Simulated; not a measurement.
# Timings for CuGePHF: HF and r²SCAN

CuGePHF (SMILES [F][Ge+]([PH])[Cu]) has 5 atoms, and is taken here with a charge of +1 and with spin multiplicity 2. A run at the r²SCAN-D4/def2-SVP level (100 basis functions) took 2.5 s, on 2 threads of an Intel Xeon 6975P-C (Granite Rapids). Every run below took under a minute.

Neighbour distances: Cu–Ge 2.35 Å, Ge–P 2.29 Å, Ge–F 1.78 Å, P–H 1.42 Å. Single points, computed with an electronic-structure code. Settings: unrestricted. Hardware for each run: 2 threads of an Intel Xeon 6975P-C (Granite Rapids).

| Method | Basis | Energy (hartree) | Wall time | Notes |
| --- | --- | --- | --- | --- |
| r²SCAN-D4 | def2-SVP (100 functions) | −4158.29218 | 2.5 s | no search from other starts |
| HF | STO-3G (51 functions) | −4107.59637 | 20 s |  |

No ratio is drawn from the two times, since the runs differ in settings. ⟨S²⟩ of the unrestricted determinant reaches 2.53, against 0.75 for a pure spin state.

The r²SCAN-D4/def2-SVP run was launched with `dft run input.yaml --threads 2 --pin off --max-ram 4350MiB --events-out events.jsonl --progress --plain --runs-dir runs`.

Each time is the wall time of a single run on a shared host, where other jobs can slow it. The times of the program are those of a development build of December 2026. Unless noted, its times include a search for a lower state from other starts. Results belong to these settings; their convergence is not shown here.
